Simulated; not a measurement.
# The cost of calculations on Ca8Ti6Cu2O24

The system is a supercell of composition Ca8Ti6Cu2O24. A run at the HSE06 level (40 atoms, 1×1×1 shifted k mesh) took 2.9 min, on 8 threads of an Arm Neoverse V1. Every run below took under five minutes.

Starting cell: 40 atoms, edges of 7.683 Å, angles of 90°, 11.34 Å³ per atom. Relaxation of the atoms, computed with an electronic-structure code. Further output: populations. Settings: plane waves to 420 eV with PAW; a 1×1×1 shifted k mesh; no spin polarisation; symmetry off. PBEsol took 54 s on 8 threads of an Intel Xeon Platinum 8259CL (Cascade Lake). Result: gap 0.02 eV.

Cell: 40 atoms, edges of 7.683 Å, angles of 90°, 11.34 Å³ per atom. Its atoms' positions may differ from those above. Single point with forces, populations and analysis of states, computed with an electronic-structure code. Settings: plane waves to 420 eV with PAW; a 1×1×1 shifted k mesh; no spin polarisation; symmetry off. HSE06 took 2.9 min on 8 threads of an Arm Neoverse V1. Result: gap 1.27 eV, largest force 0.366 eV/Å.

At one k point in this cell, the results of HSE06 may be off.

The HSE06 run was launched with `dft run in.yaml --threads 8 --pin off --max-ram 13300MiB --runs-dir r --events-out ev --progress --plain`.

Times are wall-clock times, each measured once on a shared host, where other jobs can slow it. The times of the program are those of a development build of December 2026. Gaps lie between the cell's highest filled and lowest empty level on the k mesh. The 1×1×1 mesh is coarse, and a denser one would cost more. The results hold for the settings shown, and need not be converged.
